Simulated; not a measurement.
# C3H2LiN: results and run times by method

C3H2LiN has 7 atoms, and is taken here as neutral and with spin multiplicity 1. A run at the CCSD(T)/def2-TZVP level (150 basis functions) took 73 s, on 1 thread of an Arm Neoverse N1. Every run below took under five minutes.

Neighbour distances include: C–N 1.18 Å, C–C 1.37 to 1.44 Å, Li–N 2.17 Å, Li–C 2.04 to 2.19 Å. Single points, computed with an electronic-structure code. Hardware for each run: 1 thread of an Arm Neoverse N1.
- PBE0 (def2-TZVPD, 183 functions; also forces): 11 s; energy −177.57998 hartree, HOMO–LUMO gap 5.63 eV, dipole 2.32 D
- CCSD(T) (def2-TZVP, 150 functions; 4 frozen orbitals): 73 s; energy −177.42772 hartree, correlation energy −0.74264 hartree

No cost ratio is given, since the runs differ in settings.

The CCSD(T)/def2-TZVP run was launched with `dft run input.yaml --threads 1 --pin off --max-ram 2610MiB --events-out events.jsonl --progress --plain --runs-dir runs`.

Each time is the wall time of a single run on a host shared with other jobs, which makes it rough. The times of the program are those of a development build of December 2026. Unless noted, its times include a search for a lower state from other starts. The results hold for the settings shown, and need not be converged.
